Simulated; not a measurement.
# VZn31Se32 at 2 levels of theory: results, times and hardware

The system is a supercell of composition VZn31Se32 with a charge of +1 per cell. A run at the HSE06 level (64 atoms, 1×1×1 shifted k mesh) finished in 51 s, on one NVIDIA GB200 GPU and 8 threads of an Arm Neoverse V2.

Cell: 64 atoms, edges of 11.267 Å, angles of 90°, 22.35 Å³ per atom. Single point with forces, populations and analysis of states, run with an electronic-structure code. Settings: plane waves to 420 eV with PAW; a 1×1×1 shifted k mesh; no spin polarisation; symmetry off. HSE06 took 51 s on one NVIDIA GB200 GPU and 8 threads of an Arm Neoverse V2. Result: gap 2.21 eV, largest force 0.265 eV/Å.

Starting cell: 64 atoms, edges of 11.267 Å, angles of 90°, 22.35 Å³ per atom. Its atoms' positions may differ from those above. Relaxation of the atoms, computed with an electronic-structure code. Further output: populations. Settings: plane waves to 420 eV with PAW; a 1×1×1 shifted k mesh; spin-polarised; symmetry off. PBEsol took 8.3 s on one NVIDIA GB200 GPU and 8 threads of an Arm Neoverse V2. Result: gap 0.97 eV, net moment 2.00 μB.

The HSE06 run was launched with `dft run in.yaml --threads 8 --pin off --max-ram 118750MiB --runs-dir r --events-out ev --progress --plain --backend cuda --devices 0, --max-vram 170GiB`.

Each time is the wall time of a single run on a shared host, where other jobs can slow it. Other jobs may have used the GPU too. The program was a development build of December 2026, and later builds may differ in speed. With spin, its times can include a search for a lower state. Gaps lie between the cell's highest filled and lowest empty level on the k mesh. Results belong to these settings; their convergence is not shown here.
